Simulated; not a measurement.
Timings for C2H8S: PBE, CCSD(T) and more

C2H8S (SMILES CC.S) has 11 atoms, and is taken here as neutral and with spin multiplicity 1. A run at the CCSD(T)/def2-TZVPPD level (261 basis functions) needed 88 s, on 4 threads of an Arm Neoverse V2. Every run below took under five minutes.

Neighbour distances: C–C 1.52 Å, S–H 1.34 Å, C–H 1.09 Å. No bond of normal length joins H2S and C2H6, which come within 2.62 Å. Single points, computed with an electronic-structure code. Hardware for each run: 4 threads of an Arm Neoverse V2.

Method     Basis                        Energy (hartree)  Correlation energy (hartree)  HOMO–LUMO gap (eV)  Wall time  Notes
PBE-D4     def2-TZVPPD (261 functions)  −478.96738        –                             –                   1.9 s
revPBE-D4  def2-TZVPPD (261 functions)  −479.18089        –                             –                   1.9 s
B97M-V     def2-TZVPPD (261 functions)  −479.16139        –                             –                   7.5 s
r²SCAN-D4  def2-TZVPPD (261 functions)  −479.17779        –                             –                   3.5 s
HF         STO-3G (27 functions)        −472.61632        –                             –                   0.10 s
B3LYP-D4   def2-TZVPPD (261 functions)  −479.30106        –                             –                   2.3 s
PBE0-D4    def2-TZVPPD (261 functions)  −479.02014        –                             7.48                2.4 s
ωB97M-V    def2-TZVPPD (261 functions)  −479.17124        –                             –                   7.5 s
B2PLYP     def2-TZVPPD (261 functions)  −479.05056        –                             –                   4.8 s      7 frozen orbitals
MP2        def2-QZVPPD (469 functions)  −478.58678        −0.60261                      –                   20 s       7 frozen orbitals
CCSD(T)    def2-TZVPPD (261 functions)  −478.61227        −0.64311                      –                   88 s       7 frozen orbitals

With matching settings and hardware, ωB97M-V/def2-TZVPPD took about 4.0 times as long as PBE-D4/def2-TZVPPD, B2PLYP/def2-TZVPPD about 2.6 times and CCSD(T)/def2-TZVPPD about 47 times. No ratio to PBE-D4/def2-TZVPPD is drawn for MP2/def2-QZVPPD, since the runs differ in settings.

The CCSD(T)/def2-TZVPPD run was launched with:
    dft run in.yaml --threads 4 --pin off --events-out ev --progress --plain --max-ram 9574MiB

Times are wall-clock times, each measured once on a shared host, where other jobs can slow it. The program was a development build of December 2026, and later builds may differ in speed. Unless noted, its times include a search for a lower state from other starts. Results belong to these settings; their convergence is not shown here.
